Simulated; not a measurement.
# What PBE and HSE06 cost for Sn3H2

Sn3H2 has 5 atoms, and is taken here as neutral and with spin multiplicity 3, which need not be its ground state. A run at the HSE06-D4/def2-TZVP level (162 basis functions) needed 9.5 s, on 4 threads of an Arm Neoverse N1, building on an earlier run. Every run below took under a minute.

Neighbour distances: Sn–Sn 2.91 to 3.18 Å, Sn–H 1.80 to 1.99 Å. Single points, run with an electronic-structure code. Settings: unrestricted; no search from other starts. Hardware for each run: 4 threads of an Arm Neoverse N1.
- LDA (def2-TZVP, 162 functions; core potential; started from an earlier run): 2.6 s; energy −643.09924 hartree
- PBE-D4 (def2-TZVP, 162 functions; core potential; started from an earlier run): 4.6 s; energy −644.11965 hartree
- r²SCAN-D4 (def2-TZVP, 162 functions; core potential; started from an earlier run): 11 s; energy −644.35639 hartree
- HF (STO-3G, 83 functions): 5.5 s; energy −17890.94553 hartree
- HSE06-D4 (def2-TZVP, 162 functions; core potential; started from an earlier run): 9.5 s; energy −644.13091 hartree
- PBE0-D4 (def2-TZVP, 162 functions; core potential; started from an earlier run): 9.5 s; energy −644.13471 hartree

No ratio to PBE-D4/def2-TZVP is drawn for r²SCAN-D4/def2-TZVP, HSE06-D4/def2-TZVP or PBE0-D4/def2-TZVP, because of a start from an earlier run. ⟨S²⟩ of the unrestricted determinant reaches 2.22, against 2.00 for a pure spin state.

The HSE06-D4/def2-TZVP run was launched with `dft run in.yaml --threads 4 --pin off --events-out ev --progress --plain --max-ram 8704MiB`.

Each time is the wall time of a single run on a host shared with other jobs, which makes it rough. The times of the program are those of a development build of December 2026. The results hold for the settings shown, and need not be converged.
